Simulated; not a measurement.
# CH8BF3Si3: results and run times by method

CH8BF3Si3 (SMILES B[Si]([SiH3])([SiH3])C(F)(F)F) has 16 atoms, and is taken here as neutral and with spin multiplicity 1. A run at the CCSD(T)/def2-SVP level (164 basis functions) needed 79 s, on 2 threads of an Intel Xeon at 2.7 GHz.

Neighbour distances include: Si–Si 2.35 Å, Si–C 1.94 Å, B–Si 1.99 Å, C–F 1.34 Å. Single points, computed with an electronic-structure code. Each one ran with 2 threads of an Intel Xeon at 2.7 GHz.

| Method | Basis | Energy (hartree) | Correlation energy (hartree) | Wall time | Notes |
| --- | --- | --- | --- | --- | --- |
| MP2 | def2-TZVPP (393 functions) | −1233.85063 | −1.37095 | 26 s | 20 frozen orbitals |
| CCSD(T) | def2-SVP (164 functions) | −1232.89619 | −1.17054 | 79 s | 20 frozen orbitals |

No ratio is drawn from the two times, since the runs differ in settings.

Another geometry was used too. Neighbour distances include: Si–Si 2.35 to 2.36 Å, Si–C 1.97 Å, B–Si 1.94 Å, C–F 1.35 to 1.36 Å. Single point, computed with an electronic-structure code. Settings: def2-SVP (164 functions); no search from other starts. r²SCAN-D4 took 3.6 s on 2 threads of an Intel Xeon at 2.7 GHz. Result: energy −1234.93361 hartree, HOMO–LUMO gap 3.97 eV.

The CCSD(T)/def2-SVP run was launched with `dft run input.yaml --threads 2 --pin off --max-ram 5220MiB --events-out events.jsonl --progress --plain --runs-dir runs`.

Each time is the wall time of a single run on a host shared with other jobs, which makes it rough. The program was a development build of December 2026, and later builds may differ in speed. Unless noted, its times include a search for a lower state from other starts. Results belong to these settings; their convergence is not shown here.
